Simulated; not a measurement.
# What PBE and PBE0 cost for C2HCl2In

C2HCl2In has 6 atoms, and is taken here with a charge of +1 and with spin multiplicity 2. A run at the PBE0-D4/def2-TZVP level (192 basis functions) needed 15 s, on 4 threads of an Arm Neoverse V2, building on an earlier run. Every run below took under a minute.

Neighbour distances: In–Cl 2.33 Å, In–C 2.07 Å, C–C 1.22 Å, C–H 1.08 Å. Single points, computed with an electronic-structure code. Settings: def2-TZVP (192 functions); unrestricted; no search from other starts; core potential; started from an earlier run. Hardware for each run: 4 threads of an Arm Neoverse V2.

| Method | Energy (hartree) | Wall time |
| --- | --- | --- |
| PBE-D4 | −1186.59357 | 6.5 s |
| r²SCAN-D4 | −1187.02130 | 17 s |
| PBE0-D4 | −1186.64859 | 15 s |

No ratio to PBE-D4 is drawn for r²SCAN-D4 or PBE0-D4, because of a start from an earlier run.

The PBE0-D4 run was launched with `dft run in.yaml --threads 4 --pin off --events-out ev --progress --plain --max-ram 3916MiB`.

Times are wall-clock times, each measured once on a host shared with other jobs, which makes it rough. The times of the program are those of a development build of December 2026. The results hold for the settings shown, and need not be converged.
